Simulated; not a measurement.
# What PBE and CCSD(T) cost for Si2H3OF

Si2H3OF has 7 atoms, and is taken here as neutral and with spin multiplicity 1. A run at the CCSD(T)/def2-TZVPP level (188 basis functions) finished in 57 s, on 2 threads of an Arm Neoverse V2. Every run below took under a minute.

Neighbour distances include: Si–Si 2.22 Å, Si–O 1.65 Å, Si–H 1.50 Å, F–H 0.94 Å. No bond of normal length joins Si2H2O and HF, which come within 2.34 Å. Single points, run with an electronic-structure code. Settings: def2-TZVPP (188 functions). Each one ran with 2 threads of an Arm Neoverse V2.

| Method | Energy (hartree) | Correlation energy (hartree) | HOMO–LUMO gap (eV) | Wall time | Notes |
| --- | --- | --- | --- | --- | --- |
| PBE-D4 | −755.43599 | – | – | 2.3 s |  |
| r²SCAN-D4 | −755.76194 | – | – | 4.6 s |  |
| B3LYP-D4 | −755.94783 | – | – | 3.2 s |  |
| PBE0-D4 | −755.47935 | – | 2.84 | 2.8 s |  |
| ωB97M-V | −755.80675 | – | – | 11 s |  |
| CCSD(T) | −754.72513 | −0.78582 | – | 57 s | 12 frozen orbitals |

With matching settings and hardware, r²SCAN-D4 took about 2.0 times as long as PBE-D4, ωB97M-V about 4.7 times and CCSD(T) about 25 times.

The CCSD(T) run was launched with `dft run in.yaml --threads 2 --pin off --events-out ev --progress --plain --max-ram 4352MiB`.

Times are wall-clock times, each measured once on a host shared with other jobs, which makes it rough. The program was a development build of December 2026, and later builds may differ in speed. Unless noted, its times include a search for a lower state from other starts. Results belong to these settings; their convergence is not shown here.
